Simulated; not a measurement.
# How long does r²SCAN take for Mg2SeS?

The system is a crystal of composition Mg2SeS. A run at the r²SCAN level (4 atoms, 12×12×4 k mesh) needed 42 s, on 1 thread of an Arm Neoverse N1, building on an earlier run. Every run below took under five minutes.

Cell: 4 atoms, space group P-6m2, edges of 3.769, 3.769 and 6.327 Å, angles of 90°, 90° and 120°, 19.46 Å³ per atom. Single points, computed with an electronic-structure code. Settings: a 12×12×4 k mesh; no spin polarisation. Hardware for each run: 1 thread of an Arm Neoverse N1.
- PBE (plane waves to 420 eV with PAW; also forces, stress, bands on a path, DOS, Bader charges and populations): 2.1 min; gap 2.49 eV, pressure 0.0 GPa
- r²SCAN (plane waves to 500 eV with PAW; started from an earlier run; also analysis of states): 42 s; gap 3.29 eV

No cost ratio is given, since the runs differ in settings.

The r²SCAN run was launched with `dft run input.yaml --threads 1 --pin off --max-ram 2048MiB --backend cpu --events-out ev --progress --plain --runs-dir out`.

Each time is the wall time of a single run on a shared host, where other jobs can slow it. The program was a development build of December 2026, and later builds may differ in speed. Gaps are read on the k mesh, which can miss the band edges. The results hold for the settings shown, and need not be converged.
